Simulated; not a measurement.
# Si12AsO22: results and run times by method

The system is a supercell of composition Si12AsO22 with a charge of +1 per cell. A run at the HSE06 level (35 atoms, 1×1×1 shifted k mesh) needed 6.8 s, on one NVIDIA H100 GPU and 4 threads of an AMD EPYC 7R13 (Zen 3).

Cell: 35 atoms, edges of 9.902, 9.902 and 5.443 Å, angles of 90°, 90° and 120°, 13.20 Å³ per atom. Single points with forces, populations and analysis of states, run with an electronic-structure code. Settings: a 1×1×1 shifted k mesh; no spin polarisation; symmetry off.

| Method | Basis | Gap (eV) | Largest force (eV/Å) | Wall time | Hardware |
| --- | --- | --- | --- | --- | --- |
| r²SCAN | PAW, 500 eV | 2.61 | 0.295 | 14 s | 4 threads, AMD EPYC 7R13 (Zen 3) |
| HSE06 | PAW, 420 eV | 3.51 | 0.430 | 6.8 s | 1 × NVIDIA H100 + 4 threads, AMD EPYC 7R13 (Zen 3) |

No cost ratio is given, since the runs differ in hardware and settings.

The HSE06 run was launched with `dft run in.yaml --threads 4 --pin off --max-ram 42750MiB --runs-dir r --events-out ev --progress --plain --backend cuda --devices 0, --max-vram 37GiB`.

Each time is the wall time of a single run on a shared host, where other jobs can slow it. Other jobs may have used the GPU too. The times of the program are those of a development build of December 2026. Gaps lie between the cell's highest filled and lowest empty level on the k mesh. The 1×1×1 mesh is coarse, and a denser one would cost more. The results hold for the settings shown, and need not be converged.
